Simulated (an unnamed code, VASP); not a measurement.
# Timings for GaAs: PBE, HSE06 and more

The system is a slab of composition GaAs. A run at the HSE06 level (2 atoms, 6×6×1 k mesh) took 96 s in the unnamed code, on 4 threads of an Arm Neoverse V1.

Cell: 2 atoms, edges of 3.994, 3.994 and 24.600 Å, angles of 90°, 90° and 120°. Single points with forces and stress, run with the unnamed code. Settings: no spin polarisation.

| Method | Basis | k mesh | Gap (eV) | Largest force (eV/Å) | Wall time | Hardware | Notes |
| --- | --- | --- | --- | --- | --- | --- | --- |
| PBE | PAW, 420 eV | 6×6×1 | 1.20 | 0.225 | 3.1 s | 4 threads, Arm Neoverse V1 | also fields on a grid |
| r²SCAN | PAW, 500 eV | 12×12×1 | 1.67 | 0.008 | 16 s | 2 threads, AMD EPYC 7R13 (Zen 3) | also bands on a path |
| HSE06 | PAW, 420 eV | 6×6×1 | 2.06 | 0.016 | 96 s | 4 threads, Arm Neoverse V1 | also fields on a grid |
| PBE0 | PAW, 420 eV | 6×6×1 | 2.70 | 0.004 | 48 s | 1 × NVIDIA H100 + 2 threads, AMD EPYC 7R13 (Zen 3) | also bands on a path |

At the same numerical settings on the same kind of machine, HSE06 took about 30 times as long as PBE. No ratio to PBE is drawn for r²SCAN or PBE0, since the runs differ in hardware and settings. From PBE to HSE06 the gap goes from 1.20 to 2.06 eV.

Another structure of this composition, at the start: 2 atoms, edges of 4.043, 4.043 and 24.600 Å, angles of 90°, 90° and 120°. Relaxations of the atoms and part of the cell, run with the unnamed code. Settings: a 6×6×1 k mesh; no spin polarisation. Hardware for each run: one NVIDIA H100 GPU and 2 threads of an AMD EPYC 7R13 (Zen 3).

| Method | Basis | Gap (eV) | Wall time | Notes |
| --- | --- | --- | --- | --- |
| LDA | PAW, 420 eV | 1.29 | 12 s | also fields on a grid |
| r²SCAN | PAW, 500 eV | 1.67 | 12 s |  |

No ratio is drawn from the two times, since the runs differ in settings.

Cell: 2 atoms, edges of 3.994, 3.994 and 24.600 Å, angles of 90°, 90° and 120°. Single points with forces and stress, computed with VASP 6.6.1. Settings: a 6×6×1 k mesh; no spin polarisation. Hardware for each run: 1 MPI rank on an Intel Xeon.

| Method | Basis | Gap (eV) | Largest force (eV/Å) |
| --- | --- | --- | --- |
| PBE | PAW (As, Ga_d), 400 eV | 1.19 | 0.238 |
| r²SCAN | PAW (As, Ga_d), 440 eV | 1.64 | 0.009 |
| r²SCANh | PAW (As, Ga_d), 440 eV | 2.16 | 0.049 |

The starting cell is the same as just above. Relaxation of the atoms and part of the cell, run with the unnamed code. Settings: plane waves to 420 eV with PAW; a 6×6×1 k mesh; no spin polarisation. HSE06 took 67 s on one NVIDIA H100 GPU and 2 threads of an AMD EPYC 7R13 (Zen 3). Result: gap 1.95 eV.

The HSE06 (single point) run was launched with `dft run input.yaml --threads 4 --pin off --max-ram 4608MiB --backend cpu --events-out ev --progress --plain --runs-dir out`.

Times are wall-clock times, each measured once on a shared host, where other jobs can slow it. Other jobs may have used the GPU too. The unnamed code was a development build of December 2026, and later builds may differ in speed. Gaps lie between the cell's highest filled and lowest empty level on the k mesh. The results hold for the settings shown, and need not be converged.
